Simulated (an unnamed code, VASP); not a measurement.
# TiZn2Se4 at 2 levels of theory: results, times and hardware

The system is a crystal of composition TiZn2Se4. A relaxation of cell and atoms at the r²SCAN+rVV10 level (7 atoms, 6×6×6 k mesh) finished in 92 s in the unnamed code, on 4 threads of an Arm Neoverse V1.

Starting cell: 7 atoms, space group I-42m, edges of 6.700 Å, angles of 130.8°, 130.8° and 72.2°, 24.09 Å³ per atom. Relaxation of cell and atoms, computed with the unnamed code. Further output: fields on a grid. Settings: plane waves to 500 eV with PAW; a 6×6×6 k mesh; no spin polarisation. r²SCAN+rVV10 took 92 s on 4 threads of an Arm Neoverse V1. Result: relaxed volume 24.45 Å³/atom, gap 1.19 eV.

The cell is the same as at the start above. Single point with forces and stress, computed with VASP 6.6.1. Settings: plane waves to 500 eV with PAW (Se, Ti_sv, Zn); a 6×6×6 k mesh; no spin polarisation; PBEsol with 1 MPI rank on an AMD EPYC (Zen 5). Result: gap 0.85 eV, pressure 0.2 GPa, largest force 0.023 eV/Å.

The r²SCAN+rVV10 run was launched with `dft run input.yaml --threads 4 --pin off --max-ram 4608MiB --backend cpu --events-out ev --progress --plain --runs-dir out`.

Each time is the wall time of a single run on a host shared with other jobs, which makes it rough. The times of the unnamed code are those of a development build of December 2026. Gaps are read on the k mesh, which can miss the band edges. Results belong to these settings; their convergence is not shown here.
